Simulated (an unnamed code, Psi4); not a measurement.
# How long does CCSD(T) take for CdNH3S?

CdNH3S (SMILES [NH2][Cd][SH]) has 6 atoms, and is taken here as neutral and with spin multiplicity 1. A run at the CCSD(T)/def2-TZVPP level (171 basis functions) needed 41 s in the unnamed code, on 4 threads of an Arm Neoverse V2.

Neighbour distances: Cd–S 2.33 Å, Cd–N 2.01 Å, S–H 1.34 Å, N–H 1.01 Å. Single points, computed with the unnamed code. Settings: core potential. Each one ran with 4 threads of an Arm Neoverse V2.

| Method | Basis | Energy (hartree) | Correlation energy (hartree) | HOMO–LUMO gap (eV) | Dipole (D) | Wall time | Notes |
| --- | --- | --- | --- | --- | --- | --- | --- |
| LDA | def2-TZVPP (171 functions) | −620.45575 | – | 3.94 | – | 0.55 s |  |
| revPBE-D4 | def2-TZVPP (171 functions) | −622.55478 | – | 3.97 | – | 0.90 s |  |
| B97M-V | def2-TZVPP (171 functions) | −622.46279 | – | 4.30 | – | 4.3 s |  |
| r²SCAN-D4 | def2-TZVPP (171 functions) | −622.58179 | – | 4.47 | 2.25 | 2.5 s | also forces |
| HSE06-D4 | def2-TZVPP (171 functions) | −622.36189 | – | 5.28 | – | 1.5 s |  |
| PBE0-D4 | def2-TZVPP (171 functions) | −622.37332 | – | 6.05 | – | 1.2 s |  |
| r²SCANh-D4 | def2-TZVPP (171 functions) | −622.56070 | – | 5.24 | – | 2.6 s |  |
| B2PLYP | def2-TZVPP (171 functions) | −622.32815 | – | – | – | 2.4 s | 6 frozen orbitals |
| MP2 | def2-QZVPP (305 functions) | −621.90554 | −1.23601 | – | – | 5.5 s | 6 frozen orbitals |
| RPA@PBE | def2-TZVPP (171 functions) | −622.20953 | −1.60517 | – | – | 2.2 s | 6 frozen orbitals |
| CCSD(T) | def2-TZVPP (171 functions) | −621.79900 | −1.14748 | – | – | 41 s | 6 frozen orbitals |

On like hardware and at like settings, B2PLYP/def2-TZVPP took about 0.55 times as long as B97M-V/def2-TZVPP, RPA@PBE/def2-TZVPP about 0.52 times and CCSD(T)/def2-TZVPP about 9.5 times. A ratio under one can come from fewer iterations or a quieter host. No ratio to B97M-V/def2-TZVPP is drawn for MP2/def2-QZVPP, since the runs differ in settings.

Neighbour distances: Cd–S 2.33 Å, Cd–N 2.01 Å, S–H 1.34 Å, N–H 1.01 Å. Single points, computed with Psi4 1.11. Settings: density fitting; core potential.

| Method | Basis | Energy (hartree) | Correlation energy (hartree) | HOMO–LUMO gap (eV) | Dipole (D) | Notes |
| --- | --- | --- | --- | --- | --- | --- |
| PBE-D4 | def2-TZVPP (171 functions) | −622.35064 | – | 3.95 | 2.16 |  |
| r²SCAN-D4 | def2-TZVPP (171 functions) | −622.58174 | – | 4.47 | 2.25 |  |
| ωB97M-V | def2-TZVPP (171 functions) | −622.47002 | – | 9.94 | 2.23 |  |
| MP2 | def2-QZVPP (305 functions) | −621.90528 | −1.23579 | – | – | 6 frozen orbitals; density fitting for correlation |
| CCSD(T) | def2-TZVPP (171 functions) | −621.79954 | −1.14806 | – | – | 6 frozen orbitals; density fitting for correlation |

No ratio to PBE-D4/def2-TZVPP is drawn for the higher levels, since the runs differ in hardware or settings.

The CCSD(T)/def2-TZVPP (unnamed code) run was launched with `dft run in.yaml --threads 4 --pin off --events-out ev --progress --plain --max-ram 10444MiB`.

Each time is the wall time of a single run on a shared host, where other jobs can slow it. The unnamed code was a development build of December 2026, and later builds may differ in speed. Unless noted, its times include a search for a lower state from other starts. The results hold for the settings shown, and need not be converged.
